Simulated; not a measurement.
# C3H8Ca: results and run times by method

C3H8Ca has 12 atoms, and is taken here as neutral and with spin multiplicity 1. A run at the r²SCAN-D4/def2-SVP level (106 basis functions) took 2.5 s, on 2 threads of an Arm Neoverse V1. Every run below took under ten seconds.

Neighbour distances: Ca–C 3.00 to 3.06 Å, C–C 1.32 to 1.49 Å, Ca–H 1.76 to 1.77 Å, C–H 1.08 to 1.10 Å. Single points, run with an electronic-structure code. Each run used 2 threads of an Arm Neoverse V1.
- r²SCAN-D4 (def2-SVP, 106 functions; no search from other starts): 2.5 s; energy −796.32837 hartree
- HF (STO-3G, 36 functions): 0.19 s; energy −786.65874 hartree

No ratio is drawn from the two times, since the runs differ in settings.

The r²SCAN-D4/def2-SVP run was launched with `dft run input.yaml --threads 2 --pin off --max-ram 4350MiB --events-out events.jsonl --progress --plain --runs-dir runs`.

Times are wall-clock times, each measured once on a shared host, where other jobs can slow it. The times of the program are those of a development build of December 2026. Unless noted, its times include a search for a lower state from other starts. Results belong to these settings; their convergence is not shown here.
